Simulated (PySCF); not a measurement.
# What PBE and MP2 cost for CHCl3F3Si

CHCl3F3Si has 9 atoms, and is taken here as neutral and with spin multiplicity 2. A run at the MP2/def2-TZVPP level (306 basis functions) took 3.1 min in PySCF, on 2 threads of an Intel Xeon Platinum 8375C (Ice Lake). Every run below took under ten minutes.

Neighbour distances: Si–Cl 2.03 Å, C–F 1.32 Å, Si–H 1.59 Å. No bond of normal length joins SiHCl3 and CF3, which come within 1.62 Å. The geometry comes from a search for a transition state. Single points, computed with PySCF 2.14.0. Settings: def2-TZVPP (306 functions); unrestricted; density fitting. Each run used 2 threads of an Intel Xeon Platinum 8375C (Ice Lake).

| Method | Energy (hartree) | Correlation energy (hartree) | Dipole (D) | Wall time | Notes |
| --- | --- | --- | --- | --- | --- |
| PBE-D4 | −2007.59376 | – | 0.23 | 44 s |  |
| SVWN5 | −2000.80910 | – | 0.15 | 27 s |  |
| r²SCAN-D4 | −2008.36730 | – | 0.17 | 89 s |  |
| ωB97M-V | −2008.44625 | – | 0.12 | 2.7 min |  |
| B2PLYP | −2007.91245 | – | – | 8.1 min | 24 frozen orbitals |
| MP2 | −2006.04828 | −1.56809 | – | 3.1 min | 24 frozen orbitals |

With matching settings and hardware, ωB97M-V took about 3.6 times as long as PBE-D4, B2PLYP about 11 times and MP2 about 4.2 times.

The MP2 run was launched with `python input.py`.

Each time is the wall time of a single run on a host shared with other jobs, which makes it rough. Results belong to these settings; their convergence is not shown here.
